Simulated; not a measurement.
# What r²SCAN and PBE0 cost for C2H5F3SeSi

C2H5F3SeSi (SMILES F[SiH2][Se]CC(F)F) has 12 atoms, and is taken here as neutral and with spin multiplicity 3, which need not be its ground state. A run at the PBE0/def2-SVPD level (214 basis functions) needed 19 s, on 2 threads of an Intel Xeon at 2.7 GHz. Every run below took under a minute.

Neighbour distances include: Si–Se 2.28 Å, C–Se 1.97 Å, Si–F 1.63 Å, C–F 1.36 to 1.37 Å. Single point, computed with an electronic-structure code. Settings: def2-SVPD (214 functions); unrestricted. PBE0 took 19 s on 2 threads of an Intel Xeon at 2.7 GHz. Result: energy −3068.28485 hartree.

Another geometry was used too. Neighbour distances include: Si–Se 2.29 Å, C–Se 1.97 Å, Si–F 1.61 Å, C–F 1.35 to 1.36 Å. Single point, computed with an electronic-structure code. Settings: def2-SVP (145 functions); unrestricted; no search from other starts. r²SCAN-D4 took 7.8 s on 2 threads of an Intel Xeon at 2.7 GHz. Result: energy −3068.82613 hartree.

The PBE0/def2-SVPD run was launched with `dft run input.yaml --threads 2 --pin off --max-ram 5220MiB --events-out events.jsonl --progress --plain --runs-dir runs`.

Each time is the wall time of a single run on a host shared with other jobs, which makes it rough. The program was a development build of December 2026, and later builds may differ in speed. Unless noted, its times include a search for a lower state from other starts. The results hold for the settings shown, and need not be converged.
